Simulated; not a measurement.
# Timings for GdNi2Si2: PBE and r²SCAN

The system is a crystal of composition GdNi2Si2. A run at the r²SCAN level (5 atoms, 12×12×12 k mesh) took 3.1 min, on 2 threads of an Arm Neoverse V2. Every run below took under five minutes.

Cell: 5 atoms, space group I4/mmm, edges of 5.530 Å, angles of 137.9°, 137.9° and 61°, 15.01 Å³ per atom. Single points with forces, stress and populations, computed with an electronic-structure code. Settings: spin-polarised.
- PBE (plane waves to 420 eV with PAW; 6×6×6 mesh): 27 s on 1 thread of an Arm Neoverse V1; no gap, pressure 2.5 GPa, largest force 0.189 eV/Å, net moment 7.06 μB
- r²SCAN (plane waves to 500 eV with PAW; 12×12×12 mesh; also fields on a grid and field gradients): 3.1 min on 2 threads of an Arm Neoverse V2; no gap, pressure −0.2 GPa, largest force 0.019 eV/Å, net moment 7.41 μB

No cost ratio is given, since the runs differ in hardware and settings.

The r²SCAN run was launched with `dft run input.yaml --threads 2 --pin off --max-ram 5120MiB --backend cpu --events-out ev --progress --plain --runs-dir out`.

Each time is the wall time of a single run on a host shared with other jobs, which makes it rough. The times of the program are those of a development build of December 2026. With spin, its times can include a search for a lower state. The results hold for the settings shown, and need not be converged.
